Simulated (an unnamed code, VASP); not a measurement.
# The cost of calculations on Al4Sb3P

The system is a crystal of composition Al4Sb3P. A run at the HSE06 level (8 atoms, 4×2×4 k mesh) took 2.5 min in the unnamed code, on 4 threads of an Arm Neoverse V2.

Cell: 8 atoms, space group Pmm2, edges of 4.241, 8.498 and 5.983 Å, angles of 90°, 26.95 Å³ per atom. Single points with forces, stress and bands on a path, computed with the unnamed code. Settings: no spin polarisation. Each run used 4 threads of an Arm Neoverse V2.

| Method | Basis | k mesh | Gap (eV) | Pressure (GPa) | Largest force (eV/Å) | Wall time |
| --- | --- | --- | --- | --- | --- | --- |
| PBE | PAW, 420 eV | 6×4×4 | 0.66 | 1.2 | 0.072 | 18 s |
| r²SCAN | PAW, 500 eV | 6×4×4 | 0.96 | 0.0 | 0.000 | 18 s |
| HSE06 | PAW, 420 eV | 4×2×4 | 1.24 | −0.1 | 0.022 | 2.5 min |
| PBE0 | PAW, 420 eV | 4×2×4 | 1.89 | −0.2 | 0.023 | 2.5 min |

No ratio to PBE is drawn for r²SCAN, HSE06 or PBE0, since the runs differ in settings.

Starting cell: 8 atoms, space group Pmm2, edges of 4.272, 8.556 and 6.023 Å, angles of 90°, 27.52 Å³ per atom. Relaxation of cell and atoms, computed with VASP 6.6.1. Settings: plane waves to 550 eV with PAW (Al, P, Sb); a 6×4×4 k mesh; no spin polarisation. r²SCAN result: relaxed volume 26.99 Å³/atom, gap 0.92 eV.

The HSE06 run was launched with `dft run input.yaml --threads 4 --pin off --max-ram 6451MiB --backend cpu --events-out ev --progress --plain --runs-dir out`.

Times are wall-clock times, each measured once on a host shared with other jobs, which makes it rough. The times of the unnamed code are those of a development build of December 2026. Gaps are read on the k mesh, which can miss the band edges. Results belong to these settings; their convergence is not shown here.
